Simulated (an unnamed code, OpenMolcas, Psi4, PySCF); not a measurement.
# C4H6: results and run times by method

C4H6 (SMILES C#CCC) has 10 atoms, and is taken here as neutral and with spin multiplicity 1. A run at the CCSD(T)/cc-pVDZ level (86 basis functions) finished in 15 s in the unnamed code, on 1 thread of an Arm Neoverse V2.

Neighbour distances: C–C 1.20 to 1.53 Å, C–H 1.06 to 1.10 Å. Single points, computed with the unnamed code. Settings: cc-pVDZ (86 functions). Hardware for each run: 1 thread of an Arm Neoverse V2.

| Method | Energy (hartree) | Correlation energy (hartree) | HOMO–LUMO gap (eV) | Wall time | Notes |
| --- | --- | --- | --- | --- | --- |
| PBE | −155.74801 | – | 6.67 | 4.5 s |  |
| revPBE | −155.92503 | – | 6.71 | 4.5 s |  |
| r²SCAN | −155.86897 | – | 7.27 | 8.1 s |  |
| HF | −154.91152 | – | 15.10 | 1.8 s |  |
| B3LYP | −155.97304 | – | 8.40 | 5.1 s |  |
| HSE06 | −155.76513 | – | 8.16 | 5.1 s |  |
| PBE0 | −155.77465 | – | 8.95 | 4.8 s |  |
| B2PLYP | −155.78965 | – | – | 6.9 s | 4 frozen orbitals |
| MP2 | −155.44995 | −0.53843 | – | 2.1 s | 4 frozen orbitals |
| RPA@PBE | −155.76138 | −0.87607 | – | 7.8 s | 4 frozen orbitals |
| CCSD(T) | −155.51246 | −0.60094 | – | 15 s | 4 frozen orbitals |

On like hardware and at like settings, B2PLYP took about 1.5 times as long as PBE, MP2 about 0.46 times and RPA@PBE about 1.7 times. A ratio under one can come from fewer iterations or a quieter host. No ratio to PBE is drawn for CCSD(T), since the runs differ in settings. MP2 gives 90 % of the correlation energy of CCSD(T).

The geometry is the same as above. Single points, computed with Psi4 1.11. Settings: cc-pVDZ (86 functions).

| Method | Energy (hartree) | Correlation energy (hartree) | HOMO–LUMO gap (eV) | Dipole (D) | Hardware | Notes |
| --- | --- | --- | --- | --- | --- | --- |
| PBE | −155.74801 | – | 6.67 | 0.79 | 1 thread, Intel Xeon Platinum 8488C (Sapphire Rapids) |  |
| r²SCAN | −155.86898 | – | 7.27 | 0.82 | 1 thread, Intel Xeon Platinum 8488C (Sapphire Rapids) | also forces |
| HF | −154.91152 | – | 15.10 | 0.72 | 1 thread, Intel Xeon 6975P-C (Granite Rapids) | also forces |
| B3LYP | −155.97304 | – | 8.40 | 0.75 | 1 thread, Intel Xeon 6975P-C (Granite Rapids) | also forces |
| B2PLYP | −155.78965 | – | – | – | 1 thread, Intel Xeon 6975P-C (Granite Rapids) | 4 frozen orbitals; density fitting for correlation |
| MP2 | −155.44995 | −0.53843 | – | – | 1 thread, Intel Xeon 6975P-C (Granite Rapids) | 4 frozen orbitals |
| MP3 | −155.48396 | −0.57244 | – | – | 1 thread, Intel Xeon 6975P-C (Granite Rapids) | 4 frozen orbitals |
| CCSD(T) | −155.51246 | −0.60094 | – | – | 1 thread, Intel Xeon 6975P-C (Granite Rapids) | 4 frozen orbitals |

MP2 gives 90 % of the correlation energy of CCSD(T).

The geometry is the same as above. Single points, computed with PySCF 2.14.0. Settings: cc-pVDZ (86 functions). Each run used 1 thread of an Arm Neoverse V1.

| Method | Energy (hartree) | Correlation energy (hartree) | HOMO–LUMO gap (eV) | Dipole (D) | Notes |
| --- | --- | --- | --- | --- | --- |
| PBE | −155.74801 | – | 6.67 | 0.79 |  |
| r²SCAN | −155.86897 | – | 7.27 | 0.82 |  |
| B3LYP | −155.97304 | – | 8.40 | 0.75 |  |
| B2PLYP | −155.78965 | – | – | – | 4 frozen orbitals |
| CCSD(T) | −155.51246 | −0.60094 | – | – | 4 frozen orbitals |

The geometry is the same as above. Single points, run with OpenMolcas 26.06. Settings: cc-pVDZ (86 functions). Each one ran with 1 thread of an Arm Neoverse V1.

| Method | Energy (hartree) | Correlation energy (hartree) | HOMO–LUMO gap (eV) | Dipole (D) | Notes |
| --- | --- | --- | --- | --- | --- |
| PBE | −155.74801 | – | 6.67 | 0.79 | also forces |
| r²SCAN | −155.86897 | – | 7.27 | 0.82 | also forces |
| HF | −154.91152 | – | 15.10 | 0.72 | also forces |
| PBE0 | −155.77465 | – | 8.95 | 0.78 | also forces |
| B2PLYP | −155.78965 | – | – | – | 4 frozen orbitals |
| MP2 | −155.44995 | −0.53843 | – | – | 4 frozen orbitals |
| CCSD(T) | −155.51246 | −0.60094 | – | – | 4 frozen orbitals |

MP2 gives 90 % of the correlation energy of CCSD(T).

The CCSD(T) (unnamed code) run was launched with `dft run run.yaml --threads 1 --pin off --max-ram 3480MiB --events-out events.jsonl --progress --plain --runs-dir runs`.

Times are wall-clock times, each measured once on a shared host, where other jobs can slow it. The times of the unnamed code are those of a development build of December 2026. Unless noted, its times include a search for a lower state from other starts. The results hold for the settings shown, and need not be converged.
